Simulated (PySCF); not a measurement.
# How long does PBE0 take for C5H17N3Si?

C5H17N3Si (SMILES CN[Si](N)(NC)C(C)C) has 26 atoms, and is taken here as neutral and with spin multiplicity 1. An NMR calculation at the PBE0/6-31G* level (164 basis functions) finished in 31 s in PySCF, on 1 thread of an Arm Neoverse V2. Every run below took under a minute.

Neighbour distances include: Si–N 1.73 to 1.74 Å, Si–C 1.91 Å, C–N 1.44 Å, C–C 1.53 Å. NMR calculations, run with PySCF 2.14.0 (with in-house routines). Settings: 6-31G* (164 functions); density fitting. Each one ran with 1 thread of an Arm Neoverse V2.

| Method | Mean C shielding (ppm) | Mean H shielding (ppm) | HOMO–LUMO gap (eV) | Wall time | Notes |
| --- | --- | --- | --- | --- | --- |
| PBE0 | 173.8 | 31.04 | 8.03 | 31 s | also field gradients |
| X3LYP | 169.3 | 31.12 | 7.56 | 26 s |  |

No cost ratio is given, since the runs differ in settings.

Each time is the wall time of a single run on a shared host, where other jobs can slow it. Results belong to these settings; their convergence is not shown here.
